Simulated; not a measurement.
# BH3OCl2: results and run times by method

BH3OCl2 has 7 atoms, and is taken here as neutral and with spin multiplicity 1. A geometry optimisation at the B3LYP-D4/def2-SVP level (79 basis functions) needed 79 s, on 1 thread of an Arm Neoverse V1. Every run below took under five minutes.

Neighbour distances at the start: B–Cl 1.74 to 1.76 Å, O–H 0.97 to 0.99 Å, B–H 1.19 Å. No bond of normal length joins BHCl2 and H2O, which come within 1.87 Å. Geometry optimisation, run with an electronic-structure code. Settings: def2-SVP (79 functions). B3LYP-D4 took 79 s on 1 thread of an Arm Neoverse V1. Result: energy −1022.03726 hartree, dipole 4.27 D.

Neighbour distances at the start: B–Cl 1.74 to 1.75 Å, O–H 0.97 to 0.99 Å, B–H 1.20 Å. No bond of normal length joins BHCl2 and H2O, which come within 1.87 Å. Geometry optimisation, run with an electronic-structure code. Settings: def2-SVP (79 functions). r²SCAN-D4 took 50 s on 2 threads of an Intel Xeon Platinum 8259CL (Cascade Lake). Result: energy −1021.88882 hartree, dipole 4.38 D.

The B3LYP-D4 run was launched with `dft run input.yaml --threads 1 --pin off --max-ram 2048MiB --backend cpu --events-out ev --progress --plain --runs-dir out`.

Times are wall-clock times, each measured once on a shared host, where other jobs can slow it. The times of the program are those of a development build of December 2026. Unless noted, its times include a search for a lower state from other starts. The results hold for the settings shown, and need not be converged.
